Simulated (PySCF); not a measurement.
C4H4N: results and run times by method

C4H4N (SMILES [c-]1ccc[nH]1) has 9 atoms, and is taken here with a charge of −1 and with spin multiplicity 1. A run at the PBE0-D3(BJ)/ma-def2-TZVP level (199 basis functions) took 7.1 s in PySCF, on 1 thread of an Arm Neoverse V1. Every run below took under ten seconds.

Neighbour distances: C–N 1.38 to 1.39 Å, C–C 1.38 to 1.43 Å, N–H 1.01 Å, C–H 1.09 Å. Single points, run with PySCF 2.14.0 (with in-house routines). Settings: ma-def2-TZVP (199 functions); density fitting. Each one ran with 1 thread of an Arm Neoverse V1.

Method       Energy (hartree)  HOMO–LUMO gap (eV)  Wall time
B97-2        −209.52530        3.12                6.2 s
BHandHLYP    −209.46654        4.54                6.1 s
PBE0-D3(BJ)  −209.35988        3.33                7.1 s

The highest filled level lies above zero in at least one run, where the extra charge is then held only by the finite basis.

Times are wall-clock times, each measured once on a shared host, where other jobs can slow it. Results belong to these settings; their convergence is not shown here.
